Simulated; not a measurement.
# Timings for CH6NSi: PBE, CCSD(T) and more

CH6NSi (SMILES CN[SiH2]) has 9 atoms, and is taken here as neutral and with spin multiplicity 2. A run at the CCSD(T)/def2-TZVPP level (188 basis functions) took 65 s, on 8 threads of an Arm Neoverse N1. Every run below took under five minutes.

Neighbour distances include: Si–N 1.70 Å, C–N 1.46 Å, Si–H 1.46 to 1.50 Å, N–H 1.02 Å. The geometry need not be a minimum. Single points, computed with an electronic-structure code. Settings: def2-TZVPP (188 functions); unrestricted. Each one ran with 8 threads of an Arm Neoverse N1.

| Method | Energy (hartree) | Correlation energy (hartree) | Dipole (D) | Wall time | Notes |
| --- | --- | --- | --- | --- | --- |
| LDA | −383.94050 | – | 1.50 | 1.2 s | also forces |
| PBE-D4 | −385.68600 | – | 1.47 | 2.0 s | also forces |
| r²SCAN-D4 | −385.87802 | – | 1.46 | 4.0 s | also forces |
| PBE0-D4 | −385.72726 | – | 1.43 | 2.6 s | also forces |
| ωB97M-V | −385.88115 | – | 1.40 | 8.0 s | also forces |
| CCSD(T) | −385.31457 | −0.55507 | – | 65 s | 7 frozen orbitals |

No ratio to PBE-D4 is drawn for the higher levels, because of different settings or searches for a lower state.

The CCSD(T) run was launched with `dft run in.yaml --threads 8 --pin off --events-out ev --progress --plain --max-ram 10444MiB`.

Times are wall-clock times, each measured once on a host shared with other jobs, which makes it rough. The times of the program are those of a development build of December 2026. Unless noted, its times include a search for a lower state from other starts. The results hold for the settings shown, and need not be converged.
